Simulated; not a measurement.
What HF and r²SCAN cost for C4HClN2O

C4HClN2O (SMILES N#Cc1oncc1Cl) has 9 atoms, and is taken here as neutral and with spin multiplicity 1. A run at the r²SCAN-D4/def2-SVP level (121 basis functions) finished in 2.4 s, on 2 threads of an Arm Neoverse V2. Every run below took under ten seconds.

Neighbour distances include: C–Cl 1.70 Å, N–O 1.34 Å, C–O 1.35 Å, C–N 1.15 to 1.30 Å. Single points, computed with an electronic-structure code. Each one ran with 2 threads of an Arm Neoverse V2.

Method     Basis                     Energy (hartree)  Wall time  Notes
r²SCAN-D4  def2-SVP (121 functions)  −797.25438        2.4 s      no search from other starts
HF         STO-3G (45 functions)     −786.02151        0.22 s

No cost ratio is given, since the runs differ in settings.

The r²SCAN-D4/def2-SVP run was launched with:
    dft run input.yaml --threads 2 --pin off --max-ram 4350MiB --events-out events.jsonl --progress --plain --runs-dir runs

Each time is the wall time of a single run on a shared host, where other jobs can slow it. The program was a development build of December 2026, and later builds may differ in speed. Unless noted, its times include a search for a lower state from other starts. The results hold for the settings shown, and need not be converged.
